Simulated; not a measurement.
# The cost of calculations on CH3MgNa

CH3MgNa has 6 atoms, and is taken here as neutral and with spin multiplicity 3, which need not be its ground state. A run at the CCSD(T)/def2-TZVPP level (137 basis functions) took 90 s, on 2 threads of an Arm Neoverse V1. Every run below took under five minutes.

Neighbour distances: Na–Mg 3.82 Å, Mg–C 2.14 Å, C–H 1.09 to 1.10 Å. Single point, run with an electronic-structure code. Settings: def2-TZVPP (137 functions); unrestricted. CCSD(T) (3 frozen orbitals) took 90 s on 2 threads of an Arm Neoverse V1. Result: energy −401.63481 hartree, correlation energy −0.58035 hartree.

Another geometry was used too. Neighbour distances: Na–Mg 3.02 Å, Mg–C 2.11 Å, C–H 1.10 Å. Single point, run with an electronic-structure code. Settings: def2-TZVPD (134 functions); unrestricted. PBE0 took 94 s on 2 threads of an Arm Neoverse V1. Result: energy −401.96036 hartree.

The CCSD(T)/def2-TZVPP run was launched with `dft run input.yaml --threads 2 --pin off --max-ram 4350MiB --events-out events.jsonl --progress --plain --runs-dir runs`.

Times are wall-clock times, each measured once on a shared host, where other jobs can slow it. The times of the program are those of a development build of December 2026. Unless noted, its times include a search for a lower state from other starts. Results belong to these settings; their convergence is not shown here.
